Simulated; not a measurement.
# Timings for C2H6SSi: LDA, CCSD(T) and more

C2H6SSi (SMILES C=C([SiH3])S) has 10 atoms, and is taken here as neutral and with spin multiplicity 1. A run at the CCSD(T)/def2-TZVPP level (230 basis functions) finished in 1.9 min, on 2 threads of an Arm Neoverse V2.

Neighbour distances include: C–S 1.75 Å, Si–C 1.87 Å, C–C 1.33 Å, S–H 1.35 Å. Single points, computed with an electronic-structure code. Each run used 2 threads of an Arm Neoverse V2.

| Method | Basis | Energy (hartree) | Correlation energy (hartree) | HOMO–LUMO gap (eV) | Dipole (D) | Wall time | Notes |
| --- | --- | --- | --- | --- | --- | --- | --- |
| LDA | def2-TZVPP (230 functions) | −764.23123 | – | 4.07 | – | 1.7 s |  |
| BLYP-D4 | def2-TZVPP (230 functions) | −767.49657 | – | 4.12 | – | 3.0 s |  |
| B97M-V | def2-TZVPP (230 functions) | −767.35315 | – | 4.58 | – | 14 s |  |
| r²SCAN-D4 | def2-TZVPP (230 functions) | −767.42328 | – | 4.50 | 1.14 | 7.5 s | also forces |
| CAM-B3LYP-D4 | def2-TZVPP (230 functions) | −767.50104 | – | 8.55 | – | 4.9 s |  |
| HSE06-D4 | def2-TZVPP (230 functions) | −767.15104 | – | 5.36 | – | 4.5 s |  |
| PBE0-D4 | def2-TZVPP (230 functions) | −767.17051 | – | 6.14 | – | 4.2 s |  |
| PBE-QIDH | def2-TZVPP (230 functions) | −766.97996 | – | – | – | 8.0 s | 12 frozen orbitals |
| MP2 | def2-QZVPP (434 functions) | −766.41598 | −0.67631 | – | – | 37 s | 12 frozen orbitals |
| RPA@PBE | def2-TZVPP (230 functions) | −766.76745 | −1.10385 | – | – | 7.0 s | 12 frozen orbitals |
| CCSD(T) | def2-TZVPP (230 functions) | −766.43002 | −0.71426 | – | – | 1.9 min | 12 frozen orbitals |

On like hardware and at like settings, PBE-QIDH/def2-TZVPP took about 4.7 times as long as LDA/def2-TZVPP, RPA@PBE/def2-TZVPP about 4.1 times and CCSD(T)/def2-TZVPP about 67 times. No ratio to LDA/def2-TZVPP is drawn for r²SCAN-D4/def2-TZVPP or MP2/def2-QZVPP, since the runs differ in settings.

The CCSD(T)/def2-TZVPP run was launched with `dft run in.yaml --threads 2 --pin off --events-out ev --progress --plain --max-ram 4352MiB`.

Each time is the wall time of a single run on a host shared with other jobs, which makes it rough. The program was a development build of December 2026, and later builds may differ in speed. Unless noted, its times include a search for a lower state from other starts. Results belong to these settings; their convergence is not shown here.
